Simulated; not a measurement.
CH4BO: results and run times by method

CH4BO has 7 atoms, and is taken here with a charge of +1 and with spin multiplicity 1. A run at the CCSD(T)/def2-TZVPP level (149 basis functions) needed 9.0 s, on 2 threads of an Intel Xeon. Every run below took under ten seconds.

Neighbour distances: B–O 1.39 Å, B–C 1.36 Å, O–H 0.98 Å, C–H 1.09 Å. Single points, run with an electronic-structure code. Settings: def2-TZVPP (149 functions). Each run used 2 threads of an Intel Xeon.

Method     Energy (hartree)  Correlation energy (hartree)  HOMO–LUMO gap (eV)  Wall time  Notes
PBE-D4     −140.10689        –                             –                   1.0 s
r²SCAN-D4  −140.20151        –                             –                   1.8 s
B3LYP-D4   −140.29610        –                             –                   1.1 s
PBE0-D4    −140.11647        –                             5.65                1.2 s
ωB97M-V    −140.22389        –                             –                   2.8 s
CCSD(T)    −139.99573        −0.53100                      –                   9.0 s      3 frozen orbitals

With matching settings and hardware, r²SCAN-D4 took about 1.8 times as long as PBE-D4, ωB97M-V about 2.8 times and CCSD(T) about 8.9 times.

The CCSD(T) run was launched with:
    dft run in.yaml --threads 2 --pin off --events-out ev --progress --plain --max-ram 4352MiB

Times are wall-clock times, each measured once on a host shared with other jobs, which makes it rough. The times of the program are those of a development build of December 2026. Unless noted, its times include a search for a lower state from other starts. Results belong to these settings; their convergence is not shown here.
